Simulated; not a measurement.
# C4H8S: results and run times by method

C4H8S has 13 atoms, and is taken here with a charge of −1 and with spin multiplicity 2. A run at the B2PLYP/6-31++G** level (142 basis functions) needed 8.0 s, on 4 threads of an Arm Neoverse V1. Every run below took under ten seconds.

Neighbour distances: C–S 1.61 Å, C–C 1.49 to 1.53 Å, C–H 1.09 to 1.10 Å. Single points, run with an electronic-structure code. Settings: unrestricted. Each run used 4 threads of an Arm Neoverse V1.
- HSE06 (def2-SVP, 114 functions; also forces): 3.0 s; energy −554.81102 hartree
- B2PLYP (6-31++G**, 142 functions; 9 frozen orbitals; density fitting): 8.0 s; energy −555.08074 hartree

No ratio is drawn from the two times, since the runs differ in settings.

The B2PLYP/6-31++G** run was launched with `dft run in.yaml --threads 4 --pin off --events-out ev --progress --plain --max-ram 10444MiB`.

Times are wall-clock times, each measured once on a shared host, where other jobs can slow it. The program was a development build of December 2026, and later builds may differ in speed. Unless noted, its times include a search for a lower state from other starts. Results belong to these settings; their convergence is not shown here.
